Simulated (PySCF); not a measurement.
# The cost of calculations on C4H4FPS

C4H4FPS (SMILES Cc1pc(F)cs1) has 11 atoms, and is taken here as neutral and with spin multiplicity 1. A TDDFT calculation at the PBE0/def2-SVPD level (186 basis functions) took 25 s in PySCF, on 1 thread of an Arm Neoverse V1. Every run below took under a minute.

Neighbour distances include: C–S 1.71 to 1.73 Å, C–P 1.71 to 1.78 Å, C–F 1.35 Å, C–C 1.35 to 1.49 Å. TDDFT calculations with polarisability, run with PySCF 2.14.0 (with in-house routines). Settings: def2-SVPD (186 functions); density fitting. Each one ran with 1 thread of an Arm Neoverse V1.

| Method | Lowest singlet excitation (eV) | HOMO–LUMO gap (eV) | Wall time | Notes |
| --- | --- | --- | --- | --- |
| BHandHLYP | 4.86 | 7.18 | 20 s | 6 singlets and 5 triplets; continuum solvent, methanol |
| PBE0 | 4.78 | 5.50 | 25 s | 6 singlets and 2 triplets; also fields on a grid |

No ratio is drawn from the two times, since the runs differ in settings.

Times are wall-clock times, each measured once on a host shared with other jobs, which makes it rough. Results belong to these settings; their convergence is not shown here.
